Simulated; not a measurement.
# How long does r²SCAN take for CH3AlZn?

CH3AlZn has 6 atoms, and is taken here as neutral and with spin multiplicity 3, which need not be its ground state. A run at the r²SCAN-D4/def2-SVP level (78 basis functions) finished in 5.7 s, on 1 thread of an Arm Neoverse V1. Every run below took under ten seconds.

Neighbour distances include: Zn–Al 2.67 Å, Zn–C 2.27 Å, Al–C 1.92 Å, Al–H 1.56 to 1.57 Å. Single points, run with an electronic-structure code. Settings: unrestricted. Hardware for each run: 1 thread of an Arm Neoverse V1.

| Method | Basis | Energy (hartree) | Wall time | Notes |
| --- | --- | --- | --- | --- |
| r²SCAN-D4 | def2-SVP (78 functions) | −2061.16431 | 5.7 s | no search from other starts |
| HF | STO-3G (35 functions) | −2035.51525 | 8.7 s |  |

No cost ratio is given, since the runs differ in settings. ⟨S²⟩ of the unrestricted determinant reaches 3.36, against 2.00 for a pure spin state.

The r²SCAN-D4/def2-SVP run was launched with `dft run input.yaml --threads 1 --pin off --max-ram 2610MiB --events-out events.jsonl --progress --plain --runs-dir runs`.

Each time is the wall time of a single run on a host shared with other jobs, which makes it rough. The program was a development build of December 2026, and later builds may differ in speed. Unless noted, its times include a search for a lower state from other starts. Results belong to these settings; their convergence is not shown here.
